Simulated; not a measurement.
# How long does CCSD(T) take for Ge2H2O2?

Ge2H2O2 (SMILES [O]=[Ge]=[GeH][OH]) has 6 atoms, and is taken here as neutral and with spin multiplicity 1. A run at the CCSD(T)/def2-SVP level (102 basis functions) took 18 s, on 1 thread of an Intel Xeon 6975P-C (Granite Rapids). Every run below took under a minute.

Neighbour distances: Ge–Ge 2.71 Å, Ge–O 1.62 to 1.79 Å, Ge–H 1.59 Å, O–H 0.96 Å. Single points, computed with an electronic-structure code. Hardware for each run: 1 thread of an Intel Xeon 6975P-C (Granite Rapids).

| Method | Basis | Energy (hartree) | Correlation energy (hartree) | Wall time | Notes |
| --- | --- | --- | --- | --- | --- |
| MP2 | def2-TZVPP (186 functions) | −4302.63839 | −0.97346 | 8.7 s | 20 frozen orbitals |
| CCSD(T) | def2-SVP (102 functions) | −4301.79053 | −0.85678 | 18 s | 20 frozen orbitals |

No ratio is drawn from the two times, since the runs differ in settings.

The CCSD(T)/def2-SVP run was launched with `dft run input.yaml --threads 1 --pin off --max-ram 2610MiB --events-out events.jsonl --progress --plain --runs-dir runs`.

Times are wall-clock times, each measured once on a shared host, where other jobs can slow it. The program was a development build of December 2026, and later builds may differ in speed. Unless noted, its times include a search for a lower state from other starts. The results hold for the settings shown, and need not be converged.
